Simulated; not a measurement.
# Timings for C4H12IN: PBE, B3LYP and more

C4H12IN has 18 atoms, and is taken here with a charge of +1 and with spin multiplicity 2. A run at the B3LYP-D4/def2-TZVP level (277 basis functions) took 76 s, on 4 threads of an Arm Neoverse V1, building on an earlier run. Every run below took under five minutes.

Neighbour distances: C–N 1.49 to 1.51 Å, C–H 1.11 to 1.12 Å. No bond of normal length joins C4H12N and I, which come within 2.65 Å. Single points, computed with an electronic-structure code. Settings: def2-TZVP (277 functions); unrestricted; no search from other starts; core potential. Each one ran with 4 threads of an Arm Neoverse V1.
- PBE-D4 (started from an earlier run): 35 s; energy −511.60292 hartree
- B3LYP-D4 (started from an earlier run): 76 s; energy −512.03163 hartree
- PBE0-D4: 3.3 min; energy −511.66486 hartree

No ratio to PBE-D4 is drawn for B3LYP-D4 or PBE0-D4, because of different settings or a start from an earlier run.

The B3LYP-D4 run was launched with `dft run in.yaml --threads 4 --pin off --events-out ev --progress --plain --max-ram 4787MiB`.

Each time is the wall time of a single run on a shared host, where other jobs can slow it. The times of the program are those of a development build of December 2026. Results belong to these settings; their convergence is not shown here.
